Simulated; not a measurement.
# CH4Cl2GeO at 8 levels of theory: results, times and hardware

CH4Cl2GeO (SMILES [OH][GeH]([Cl])[CH2]Cl) has 9 atoms, and is taken here as neutral and with spin multiplicity 1. A run at the CCSD(T)/def2-TZVPP level (250 basis functions) took 5.1 min, on 4 threads of an Arm Neoverse V1.

Neighbour distances include: Ge–Cl 2.16 Å, Ge–O 1.76 Å, Ge–C 1.96 Å, C–Cl 1.78 Å. Single points, run with an electronic-structure code. Hardware for each run: 4 threads of an Arm Neoverse V1.

| Method | Basis | Energy (hartree) | Correlation energy (hartree) | HOMO–LUMO gap (eV) | Dipole (D) | Wall time | Notes |
| --- | --- | --- | --- | --- | --- | --- | --- |
| PBE-D4 | def2-TZVPP (250 functions) | −3112.47523 | – | 5.72 | 1.29 | 3.2 s | also forces |
| r²SCAN-D4 | def2-TZVPP (250 functions) | −3113.16646 | – | 6.31 | 1.33 | 6.5 s | also forces |
| B3LYP-D4 | def2-TZVPP (250 functions) | −3113.38266 | – | 7.54 | 1.35 | 7.5 s | also forces |
| PBE0-D4 | def2-TZVPP (250 functions) | −3112.60851 | – | 8.07 | – | 5.0 s |  |
| ωB97X-V | def2-TZVPP (250 functions) | −3112.93197 | – | 12.63 | – | 11 s |  |
| B2PLYP | def2-TZVPP (250 functions) | −3112.58118 | – | – | – | 7.5 s | 21 frozen orbitals |
| MP2 | def2-QZVPP (463 functions) | −3111.03071 | −1.37824 | – | – | 27 s | 21 frozen orbitals |
| CCSD(T) | def2-TZVPP (250 functions) | −3110.71000 | −1.13051 | – | – | 5.1 min | 21 frozen orbitals |

On like hardware and at like settings, r²SCAN-D4/def2-TZVPP took about 2.0 times as long as PBE-D4/def2-TZVPP, and B3LYP-D4/def2-TZVPP about 2.3 times. No ratio to PBE-D4/def2-TZVPP is drawn for the other higher levels, since the runs differ in settings.

The CCSD(T)/def2-TZVPP run was launched with `dft run in.yaml --threads 4 --pin off --events-out ev --progress --plain --max-ram 10444MiB`.

Times are wall-clock times, each measured once on a shared host, where other jobs can slow it. The times of the program are those of a development build of December 2026. Unless noted, its times include a search for a lower state from other starts. The results hold for the settings shown, and need not be converged.
